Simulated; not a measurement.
# C2F2LiO at 4 levels of theory: results, times and hardware

C2F2LiO has 6 atoms, and is taken here as neutral and with spin multiplicity 2. A run at the MP2/def2-TZVPP level (174 basis functions) took 10 s, on 1 thread of an Arm Neoverse V1. Every run below took under a minute.

Neighbour distances include: C–F 1.33 Å, C–O 1.24 Å, C–C 1.43 Å, Li–O 1.92 Å. Single points, computed with an electronic-structure code. Settings: unrestricted. Each one ran with 1 thread of an Arm Neoverse V1.

| Method | Basis | Energy (hartree) | Correlation energy (hartree) | Dipole (D) | Wall time | Notes |
| --- | --- | --- | --- | --- | --- | --- |
| PBE0 | def2-TZVPD (211 functions) | −358.38426 | – | 5.02 | 19 s | also forces |
| MP2 | def2-TZVPP (174 functions) | −358.08985 | −1.04131 | – | 10 s | 5 frozen orbitals |
| CCSD(T) | def2-SVP (79 functions) | −357.43135 | −0.82119 | – | 36 s | 5 frozen orbitals |

No ratio to PBE0/def2-TZVPD is drawn for MP2/def2-TZVPP or CCSD(T)/def2-SVP, since the runs differ in settings.

Another geometry was used too. Neighbour distances include: C–F 1.35 Å, C–O 1.24 Å, C–C 1.40 Å, Li–O 1.84 Å. Single point, computed with an electronic-structure code. Settings: def2-SVP (79 functions); unrestricted; no search from other starts. r²SCAN-D4 took 4.5 s on 1 thread of an Arm Neoverse V1. Result: energy −358.16476 hartree.

The MP2/def2-TZVPP run was launched with `dft run input.yaml --threads 1 --pin off --max-ram 2610MiB --events-out events.jsonl --progress --plain --runs-dir runs`.

Each time is the wall time of a single run on a host shared with other jobs, which makes it rough. The program was a development build of December 2026, and later builds may differ in speed. Unless noted, its times include a search for a lower state from other starts. Results belong to these settings; their convergence is not shown here.
